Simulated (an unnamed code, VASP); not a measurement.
PdZnF6 at 2 levels of theory: results, times and hardware

The system is a crystal of composition PdZnF6. A relaxation of cell and atoms at the r²SCAN+rVV10 level (8 atoms, 6×6×4 k mesh) needed 43 min in VASP, with 1 MPI rank on an Intel Xeon.

Starting cell: 8 atoms, space group P4/mmm, edges of 3.761, 3.761 and 5.297 Å, angles of 90°, 9.37 Å³ per atom. Relaxation of cell and atoms, run with VASP 6.6.1. Settings: plane waves to 660 eV with PAW (F, Pd, Zn); a 6×6×4 k mesh; no spin polarisation. r²SCAN+rVV10 took 43 min with 1 MPI rank on an Intel Xeon. Result: relaxed volume 9.26 Å³/atom, no gap.

The time of r²SCAN+rVV10 includes a first relaxation with PBE, which took 8.8 min.

Starting cell: 8 atoms, space group P4/mmm, edges of 3.509, 3.509 and 7.812 Å, angles of 90°, 12.02 Å³ per atom. Relaxation of cell and atoms, computed with the unnamed code. Settings: plane waves to 420 eV with PAW; a 6×6×4 k mesh; no spin polarisation; PBEsol. Result: relaxed volume 9.37 Å³/atom, no gap.

Each step of the r²SCAN+rVV10 run was launched with:
    mpirun -np 1 vasp_std > vasp.out

Times are wall-clock times, each measured once on a shared host, where other jobs can slow it. Results belong to these settings; their convergence is not shown here.
